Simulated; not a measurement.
# The cost of calculations on Cu2F4

Cu2F4 has 6 atoms, and is taken here with a charge of −1 and with spin multiplicity 2. A run at the PBE0-D4/def2-TZVPD level (256 basis functions) took 20 s, on 4 threads of an Arm Neoverse V1. Every run below took under a minute.

Neighbour distances: Cu–Cu 2.86 Å, Cu–F 1.73 to 1.92 Å. Single points, run with an electronic-structure code. Settings: def2-TZVPD (256 functions); unrestricted; no search from other starts. Hardware for each run: 4 threads of an Arm Neoverse V1.
- PBE-D4 (started from an earlier run): 6.5 s; energy −3679.96920 hartree
- r²SCAN-D4 (started from an earlier run): 15 s; energy −3680.64762 hartree
- PBE0-D4: 20 s; energy −3679.93325 hartree

No ratio to PBE-D4 is drawn for r²SCAN-D4 or PBE0-D4, because of different settings or a start from an earlier run.

The PBE0-D4 run was launched with `dft run in.yaml --threads 4 --pin off --events-out ev --progress --plain --max-ram 4787MiB`.

Each time is the wall time of a single run on a shared host, where other jobs can slow it. The times of the program are those of a development build of December 2026. The results hold for the settings shown, and need not be converged.
